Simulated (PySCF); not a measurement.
# Timings for SiH2SO: RPA@PBE and G₀W₀@PBE0

The system is SiH2SO in a periodic box. A run at the G₀W₀@PBE0 level (5 atoms, 1×1×1 k mesh) needed 19 s in PySCF, on 2 threads of an Intel Xeon at 2.7 GHz, building on an earlier run. Every run below took under a minute.

Cell: 5 atoms, edges of 12.000, 12.000 and 10.000 Å, angles of 90°. Single points, run with PySCF 2.14.0. Settings: Gaussian basis cc-pvdz (all-electron); a 1×1×1 k mesh; no spin polarisation; integrals read from an earlier run. Each run used 2 threads of an Intel Xeon at 2.7 GHz.
- RPA@PBE (11 frozen bands; time includes a second solve with a finite-size correction): 22 s; correlation energy −3.539 eV/atom
- G₀W₀@PBE0 (11 frozen bands): 19 s; gap 9.46 eV

No cost ratio is given, because of a start from an earlier run. The 9.46 eV of G₀W₀@PBE0 is a quasiparticle gap; its starting point has 5.47 eV.

The G₀W₀@PBE0 run was launched with `OMP_NUM_THREADS=2 python -u run.py > log`.

Each time is the wall time of a single run on a shared host, where other jobs can slow it. Gaps lie between the cell's highest filled and lowest empty level on the k mesh. The results hold for the settings shown, and need not be converged.
